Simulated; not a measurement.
# CH5GeNO: results and run times by method

CH5GeNO has 9 atoms, and is taken here with a charge of +1 and with spin multiplicity 2. A run at the ωB97X-V/def2-SVP level (99 basis functions) needed 9.0 s, on 4 threads of an Arm Neoverse N1.

Neighbour distances include: Ge–O 1.79 Å, Ge–N 1.86 Å, C–N 1.26 Å, Ge–H 1.53 to 1.54 Å. Single points, run with an electronic-structure code. Settings: unrestricted. Each one ran with 4 threads of an Arm Neoverse N1.

| Method | Basis | Energy (hartree) | Wall time | Notes |
| --- | --- | --- | --- | --- |
| SVWN5 | def2-TZVP (171 functions) | −2243.30953 | 3.7 s | also forces |
| ωB97X-V | def2-SVP (99 functions) | −2247.10526 | 9.0 s | no search from other starts |

No cost ratio is given, since the runs differ in settings.

The ωB97X-V/def2-SVP run was launched with `dft run in.yaml --threads 4 --pin off --events-out ev --progress --plain --max-ram 10444MiB`.

Times are wall-clock times, each measured once on a shared host, where other jobs can slow it. The times of the program are those of a development build of December 2026. Unless noted, its times include a search for a lower state from other starts. Results belong to these settings; their convergence is not shown here.
